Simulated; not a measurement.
# Timings for MgIn2O4: PBE, HSE06 and more

The system is a crystal of composition MgIn2O4. A run at the HSE06 level (14 atoms, 4×4×4 k mesh) finished in 2.0 min, on one NVIDIA H100 GPU and 2 threads of an AMD EPYC 7R13 (Zen 3). Every run below took under five minutes.

Cell: 14 atoms, space group Imma, edges of 6.277 Å, angles of 120.4°, 119.1° and 90.4°, 12.53 Å³ per atom. Single points with forces, stress and bands on a path, run with an electronic-structure code. Settings: no spin polarisation. Each one ran with one NVIDIA H100 GPU and 2 threads of an AMD EPYC 7R13 (Zen 3).
- PBE (plane waves to 420 eV with PAW; 6×6×6 mesh): 20 s; gap 1.49 eV, pressure 5.5 GPa, largest force 0.155 eV/Å
- r²SCAN (plane waves to 500 eV with PAW; 6×6×6 mesh): 8.3 s; gap 2.01 eV, pressure 0.0 GPa, largest force 0.003 eV/Å
- HSE06 (plane waves to 420 eV with PAW; 4×4×4 mesh): 2.0 min; gap 2.97 eV, pressure −0.7 GPa, largest force 0.153 eV/Å
- PBE0 (plane waves to 420 eV with PAW; 4×4×4 mesh): 98 s; gap 3.67 eV, pressure −0.8 GPa, largest force 0.160 eV/Å

No ratio to PBE is drawn for r²SCAN, HSE06 or PBE0, since the runs differ in settings.

Starting cell: 14 atoms, space group Imma, edges of 6.352 Å, angles of 120.4°, 119.2° and 90.4°, 12.99 Å³ per atom. Relaxations of cell and atoms, run with an electronic-structure code. Settings: a 6×6×6 k mesh; no spin polarisation. Each one ran with one NVIDIA H100 GPU and 2 threads of an AMD EPYC 7R13 (Zen 3).
- PBEsol (plane waves to 420 eV with PAW): 46 s; relaxed volume 12.54 Å³/atom, gap 1.39 eV
- r²SCAN (plane waves to 500 eV with PAW): 42 s; relaxed volume 12.53 Å³/atom, gap 2.01 eV

No cost ratio is given, since the runs differ in settings.

Times are wall-clock times, each measured once on a host shared with other jobs, which makes it rough. Other jobs may have used the GPU too. The times of the program are those of a development build of December 2026. Gaps are read on the k mesh, which can miss the band edges. The results hold for the settings shown, and need not be converged.
